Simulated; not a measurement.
# What PBE and r²SCAN cost for MgCu6OF11

The system is a periodic cell of composition MgCu6OF11. A run at the r²SCAN level (19 atoms, 7×6×4 k mesh) took 11 min, on 2 threads of an Intel Xeon at 2.5 GHz (Skylake/Cascade Lake).

Cell: 19 atoms, space group P1, edges of 4.872, 5.609 and 8.339 Å, angles of 90.4°, 94.2° and 96.2°, 11.89 Å³ per atom. Single points with forces, stress, populations, fields on a grid and field gradients, run with an electronic-structure code. Settings: a 7×6×4 k mesh; no spin polarisation. Each run used 2 threads of an Intel Xeon at 2.5 GHz (Skylake/Cascade Lake).

| Method | Basis | Gap (eV) | Pressure (GPa) | Largest force (eV/Å) | Wall time |
| --- | --- | --- | --- | --- | --- |
| PBE | PAW, 420 eV | none | 0.8 | 0.197 | 6.4 min |
| r²SCAN | PAW, 500 eV | none | −4.8 | 0.284 | 11 min |

No cost ratio is given, since the runs differ in settings.

The r²SCAN run was launched with `dft run input.yaml --threads 2 --pin off --max-ram 5120MiB --backend cpu --events-out ev --progress --plain --runs-dir out`.

Each time is the wall time of a single run on a host shared with other jobs, which makes it rough. The times of the program are those of a development build of December 2026. The results hold for the settings shown, and need not be converged.
